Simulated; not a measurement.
How long does PBE0 take for B8H3?

B8H3 has 11 atoms, and is taken here with a charge of +1 and with spin multiplicity 3, which need not be its ground state. A run at the PBE0-D4/def2-TZVP level (266 basis functions) needed 19 s, on 4 threads of an Arm Neoverse V1.

Neighbour distances: B–B 1.56 to 1.74 Å, B–H 1.19 to 1.20 Å. Single points, run with an electronic-structure code. Settings: def2-TZVP (266 functions); unrestricted; no search from other starts. Each run used 4 threads of an Arm Neoverse V1.

Method      Energy (hartree)  Wall time  Notes
PBE-D4      −199.86673        18 s       started from an earlier run
PBE0-D4     −199.90097        19 s
r²SCANh-D4  −200.04711        32 s       started from an earlier run

No ratio to PBE-D4 is drawn for PBE0-D4 or r²SCANh-D4, because of different settings or a start from an earlier run.

The PBE0-D4 run was launched with:
    dft run in.yaml --threads 4 --pin off --events-out ev --progress --plain --max-ram 4787MiB

Times are wall-clock times, each measured once on a host shared with other jobs, which makes it rough. The times of the program are those of a development build of December 2026. Results belong to these settings; their convergence is not shown here.
